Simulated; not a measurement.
# What PBEsol and r²SCAN cost for Hf3TaSi2

The system is a crystal of composition Hf3TaSi2. A relaxation of cell and atoms at the r²SCAN level (12 atoms, 8×6×6 k mesh) needed 3.2 min, on 2 threads of an AMD EPYC 9R45 (Zen 5).

Starting cell: 12 atoms, space group Cmcm, edges of 5.138, 6.462 and 6.462 Å, angles of 90°, 17.88 Å³ per atom. Relaxation of cell and atoms, run with an electronic-structure code. Settings: plane waves to 500 eV with PAW; an 8×6×6 k mesh; no spin polarisation. r²SCAN took 3.2 min on 2 threads of an AMD EPYC 9R45 (Zen 5). Result: relaxed volume 17.77 Å³/atom, no gap.

Starting cell: 12 atoms, space group Cmcm, edges of 5.117, 6.417 and 6.417 Å, angles of 90°, 17.56 Å³ per atom. Relaxation of cell and atoms, run with an electronic-structure code. Settings: plane waves to 420 eV with PAW; an 8×6×6 k mesh; no spin polarisation. PBEsol took 5.9 min on 2 threads of an Arm Neoverse V2. Result: relaxed volume 17.47 Å³/atom, no gap.

The r²SCAN run was launched with `dft run input.yaml --threads 2 --pin off --max-ram 5120MiB --backend cpu --events-out ev --progress --plain --runs-dir out`.

Each time is the wall time of a single run on a host shared with other jobs, which makes it rough. The times of the program are those of a development build of December 2026. The results hold for the settings shown, and need not be converged.
